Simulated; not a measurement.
What r²SCAN and CCSD(T) cost for C4H10Si2

C4H10Si2 (SMILES C#C[SiH](C)C[SiH3]) has 16 atoms, and is taken here as neutral and with spin multiplicity 1. A run at the CCSD(T)/def2-SVP level (142 basis functions) finished in 16 s, on 2 threads of an Intel Xeon 6975P-C (Granite Rapids). Every run below took under a minute.

Neighbour distances: Si–C 1.84 to 1.88 Å, C–C 1.22 Å, Si–H 1.49 to 1.50 Å, C–H 1.08 to 1.10 Å. Single points, computed with an electronic-structure code. Each run used 2 threads of an Intel Xeon 6975P-C (Granite Rapids).

Method   Basis                       Energy (hartree)  Correlation energy (hartree)  Wall time  Notes
MP2      def2-TZVPP (348 functions)  −736.11857        −0.90711                      12 s       14 frozen orbitals
CCSD(T)  def2-SVP (142 functions)    −735.67243        −0.84229                      16 s       14 frozen orbitals

No ratio is drawn from the two times, since the runs differ in settings.

Another geometry was used too. Neighbour distances: Si–C 1.86 to 1.91 Å, C–C 1.20 Å, Si–H 1.46 to 1.48 Å, C–H 1.05 to 1.09 Å. Single point, run with an electronic-structure code. Settings: def2-SVP (142 functions); no search from other starts. r²SCAN-D4 took 2.4 s on 2 threads of an Intel Xeon 6975P-C (Granite Rapids). Result: energy −736.93086 hartree, HOMO–LUMO gap 6.62 eV.

The CCSD(T)/def2-SVP run was launched with:
    dft run input.yaml --threads 2 --pin off --max-ram 5220MiB --events-out events.jsonl --progress --plain --runs-dir runs

Times are wall-clock times, each measured once on a shared host, where other jobs can slow it. The program was a development build of December 2026, and later builds may differ in speed. Unless noted, its times include a search for a lower state from other starts. Results belong to these settings; their convergence is not shown here.
